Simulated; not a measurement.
# Si2NH3Se at 4 levels of theory: results, times and hardware

Si2NH3Se (SMILES [SiH3]N=[Si]=[Se]) has 7 atoms, and is taken here as neutral and with spin multiplicity 1. A run at the CCSD(T)/def2-SVP level (97 basis functions) needed 30 s, on 1 thread of an Intel Xeon at 2.5 GHz (Skylake/Cascade Lake). Every run below took under a minute.

Neighbour distances: Si–Se 2.07 Å, Si–N 1.56 to 1.72 Å, Si–H 1.49 Å. Single points, computed with an electronic-structure code. Hardware for each run: 1 thread of an Intel Xeon at 2.5 GHz (Skylake/Cascade Lake).
- PBE0 (def2-TZVPD, 207 functions; also forces): 30 s; energy −3036.57353 hartree, HOMO–LUMO gap 5.21 eV, dipole 0.29 D
- MP2 (def2-TZVPP, 205 functions; 20 frozen orbitals): 32 s; energy −3034.67782 hartree, correlation energy −0.69281 hartree
- CCSD(T) (def2-SVP, 97 functions; 20 frozen orbitals): 30 s; energy −3034.03118 hartree, correlation energy −0.62275 hartree

No ratio to PBE0/def2-TZVPD is drawn for MP2/def2-TZVPP or CCSD(T)/def2-SVP, since the runs differ in settings.

Another geometry was used too. Neighbour distances: Si–Se 2.10 Å, Si–N 1.60 to 1.73 Å, Si–H 1.47 Å. Single point, computed with an electronic-structure code. Settings: def2-SVP (97 functions); no search from other starts. r²SCAN-D4 took 9.1 s on 1 thread of an Intel Xeon at 2.5 GHz (Skylake/Cascade Lake). Result: energy −3036.51312 hartree.

A busy host probably lengthened the run of r²SCAN-D4.

The CCSD(T)/def2-SVP run was launched with `dft run input.yaml --threads 1 --pin off --max-ram 2610MiB --events-out events.jsonl --progress --plain --runs-dir runs`.

Each time is the wall time of a single run on a host shared with other jobs, which makes it rough. The program was a development build of December 2026, and later builds may differ in speed. Unless noted, its times include a search for a lower state from other starts. The results hold for the settings shown, and need not be converged.
